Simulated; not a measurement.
# How long does BHLYP take for C3H6BFS?

C3H6BFS has 12 atoms, and is taken here with a charge of −1 and with spin multiplicity 2. A run at the BHLYP-D3(BJ)/def2-mTZVP level (135 basis functions) finished in 7.0 s, on 4 threads of an Intel Xeon 6975P-C (Granite Rapids). Every run below took under ten seconds.

Neighbour distances include: C–S 1.73 Å, B–S 1.94 Å, C–F 1.38 Å, C–C 1.37 to 1.50 Å. Single point with forces, computed with an electronic-structure code. Settings: def2-mTZVP (135 functions); unrestricted. BHLYP-D3(BJ) took 7.0 s on 4 threads of an Intel Xeon 6975P-C (Granite Rapids). Result: energy −640.71624 hartree.

Another geometry was used too. Neighbour distances include: C–S 1.94 Å, B–S 2.18 Å, C–F 1.54 Å, C–C 1.53 to 1.68 Å. The geometry need not be a minimum. Single point, computed with an electronic-structure code. Settings: 6-31G (70 functions); unrestricted. revPBE-D3(BJ) took 0.75 s on 4 threads of an Intel Xeon 6975P-C (Granite Rapids). Result: energy −640.47353 hartree.

The BHLYP-D3(BJ)/def2-mTZVP run was launched with `dft run in.yaml --threads 4 --pin off --events-out ev --progress --plain --max-ram 10444MiB`.

Times are wall-clock times, each measured once on a host shared with other jobs, which makes it rough. The program was a development build of December 2026, and later builds may differ in speed. Unless noted, its times include a search for a lower state from other starts. Results belong to these settings; their convergence is not shown here.
